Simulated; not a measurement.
# How long does r²SCAN take for SnSiH2?

SnSiH2 (SMILES [SiH]#[SnH]) has 4 atoms, and is taken here as neutral and with spin multiplicity 1. A run at the r²SCAN-D4/def2-SVP level (54 basis functions) took 0.64 s, on 1 thread of an Intel Xeon 6975P-C (Granite Rapids). Every run below took under ten seconds.

Neighbour distances: Sn–Si 2.58 Å, Sn–H 1.87 Å, Si–H 1.51 Å. Single points, computed with an electronic-structure code. Each run used 1 thread of an Intel Xeon 6975P-C (Granite Rapids).
- r²SCAN-D4 (def2-SVP, 54 functions; no search from other starts; core potential): 0.64 s; energy −504.85840 hartree, HOMO–LUMO gap 1.33 eV
- HF (STO-3G, 38 functions): 0.26 s; energy −6249.92029 hartree

No ratio is drawn from the two times, since the runs differ in settings.

The r²SCAN-D4/def2-SVP run was launched with `dft run input.yaml --threads 1 --pin off --max-ram 2610MiB --events-out events.jsonl --progress --plain --runs-dir runs`.

Times are wall-clock times, each measured once on a shared host, where other jobs can slow it. The program was a development build of December 2026, and later builds may differ in speed. Unless noted, its times include a search for a lower state from other starts. Results belong to these settings; their convergence is not shown here.
